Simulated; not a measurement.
# C12H10I2 at 5 levels of theory: results, times and hardware

C12H10I2 has 24 atoms, and is taken here as neutral and with spin multiplicity 1. A run at the MP2/def2-SVP level (270 basis functions) needed 54 s, on 4 threads of an Arm Neoverse V1, building on an earlier run. Every run below took under five minutes.

Neighbour distances: I–I 3.31 Å, C–I 2.24 to 2.25 Å, C–C 1.39 to 1.41 Å, C–H 1.10 Å. Single points, run with an electronic-structure code. Settings: no search from other starts; core potential. Each one ran with 4 threads of an Arm Neoverse V1.

| Method | Basis | Energy (hartree) | Correlation energy (hartree) | HOMO–LUMO gap (eV) | Dipole (D) | Wall time | Notes |
| --- | --- | --- | --- | --- | --- | --- | --- |
| PBE-D4 | def2-TZVP (532 functions) | −1058.19738 | – | 0.93 | – | 20 s | started from an earlier run |
| r²SCAN-D4 | def2-TZVP (532 functions) | −1058.75417 | – | 1.10 | 4.45 | 43 s | started from an earlier run; also forces |
| PBE0-D4 | def2-TZVP (532 functions) | −1058.26734 | – | 2.45 | 4.58 | 75 s | started from an earlier run; also forces |
| PBE-QIDH | def2-SVP (270 functions) | −1056.94526 | – | – | – | 26 s | 20 frozen orbitals |
| MP2 | def2-SVP (270 functions) | −1054.89302 | −1.84584 | – | – | 54 s | 20 frozen orbitals; started from an earlier run |

No ratio to PBE-D4/def2-TZVP is drawn for the higher levels, since the runs differ in settings.

The MP2/def2-SVP run was launched with `dft run in.yaml --threads 4 --pin off --events-out ev --progress --plain --max-ram 6963MiB`.

Times are wall-clock times, each measured once on a shared host, where other jobs can slow it. The program was a development build of December 2026, and later builds may differ in speed. Results belong to these settings; their convergence is not shown here.
